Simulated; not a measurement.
C4H7ClO at 8 levels of theory: results, times and hardware

C4H7ClO (SMILES CC(Cl)C=CO) has 13 atoms, and is taken here as neutral and with spin multiplicity 1. A run at the CCSD(T)/def2-TZVPP level (295 basis functions) needed 9.5 s, on one NVIDIA H100 GPU and 2 threads of an AMD EPYC 7R13 (Zen 3).

Neighbour distances include: C–Cl 1.82 Å, C–O 1.35 Å, C–C 1.33 to 1.51 Å, O–H 0.96 Å. Single points, run with an electronic-structure code. Each one ran with one NVIDIA H100 GPU and 2 threads of an AMD EPYC 7R13 (Zen 3).

Method     Basis                       Energy (hartree)  Correlation energy (hartree)  HOMO–LUMO gap (eV)  Dipole (D)  Wall time  Notes
PBE-D4     def2-TZVPP (295 functions)  −691.68088        –                             4.70                3.29        12 s       also forces
r²SCAN-D4  def2-TZVPP (295 functions)  −691.98897        –                             5.13                3.40        7.5 s      also forces
PBE0-D4    def2-TZVPP (295 functions)  −691.73586        –                             6.90                –           7.0 s
ωB97M-V    def2-TZVPP (295 functions)  −692.02617        –                             11.12               3.29        9.5 s      also forces
ωB97X-V    def2-TZVPP (295 functions)  −692.01124        –                             11.43               –           8.0 s
B2PLYP     def2-TZVPP (295 functions)  −691.82470        –                             –                   –           5.5 s      10 frozen orbitals
MP2        def2-QZVPP (565 functions)  −691.19412        −1.17838                      –                   –           11 s       10 frozen orbitals
CCSD(T)    def2-TZVPP (295 functions)  −691.18716        −1.19492                      –                   –           9.5 s      10 frozen orbitals

No ratio to PBE-D4/def2-TZVPP is drawn for the higher levels, because of different settings or a GPU on a shared host. A busy host probably lengthened several of these runs.

The CCSD(T)/def2-TZVPP run was launched with:
    dft run in.yaml --threads 2 --pin off --events-out ev --progress --plain --max-ram 32768MiB --backend cuda --devices 0, --max-vram 18GiB

Times are wall-clock times, each measured once on a host shared with other jobs, which makes it rough. Other jobs may have used the GPU too. The times of the program are those of a development build of December 2026. Unless noted, its times include a search for a lower state from other starts. The results hold for the settings shown, and need not be converged.
